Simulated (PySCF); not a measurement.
# The cost of calculations on C5H9FO3

C5H9FO3 (SMILES COC(C)(F)COC=O) has 18 atoms, and is taken here as neutral and with spin multiplicity 1. A run at the B3LYP/def2-SVP level (171 basis functions) finished in 11 s in PySCF, on 1 thread of an Arm Neoverse V2.

Neighbour distances: C–F 1.40 Å, C–O 1.20 to 1.42 Å, C–C 1.52 to 1.55 Å, C–H 1.09 to 1.10 Å. NMR calculation with field gradients, run with PySCF 2.14.0 (with in-house routines). Settings: pcSseg-1 (198 functions); density fitting; continuum solvent, chloroform. B97-2 took 28 s on 1 thread of an Arm Neoverse V2. Result: mean C shielding 101.7 ppm, mean H shielding 28.00 ppm, HOMO–LUMO gap 7.79 eV.

The geometry is the same as above. Single point, computed with PySCF 2.14.0 (with in-house routines). Settings: def2-SVP (171 functions); density fitting; continuum solvent, chloroform. B3LYP took 11 s on 1 thread of an Arm Neoverse V2. Result: energy −521.07757 hartree, HOMO–LUMO gap 7.61 eV, dipole 1.63 D.

Each time is the wall time of a single run on a shared host, where other jobs can slow it. The results hold for the settings shown, and need not be converged.
